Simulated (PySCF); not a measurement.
# The cost of calculations on C5H6OS

C5H6OS (SMILES C#CC1CCS1=O) has 13 atoms, and is taken here as neutral and with spin multiplicity 1. An NMR calculation at the PBE0/pcSseg-1 level (156 basis functions) took 13 s in PySCF, on 1 thread of an Arm Neoverse V2.

Neighbour distances: S–O 1.45 Å, C–S 1.87 to 1.91 Å, C–C 1.20 to 1.53 Å, C–H 1.05 to 1.09 Å. NMR calculations, computed with PySCF 2.14.0 (with in-house routines). Settings: pcSseg-1 (156 functions); density fitting. Hardware for each run: 1 thread of an Arm Neoverse V2.

| Method | Mean C shielding (ppm) | Mean H shielding (ppm) | HOMO–LUMO gap (eV) | Wall time | Notes |
| --- | --- | --- | --- | --- | --- |
| PBE0 | 125.2 | 28.55 | 6.44 | 13 s | continuum solvent, dichloromethane |
| X3LYP | 120.9 | 28.98 | 6.05 | 13 s |  |

No cost ratio is given, since the runs differ in settings.

Times are wall-clock times, each measured once on a host shared with other jobs, which makes it rough. Results belong to these settings; their convergence is not shown here.
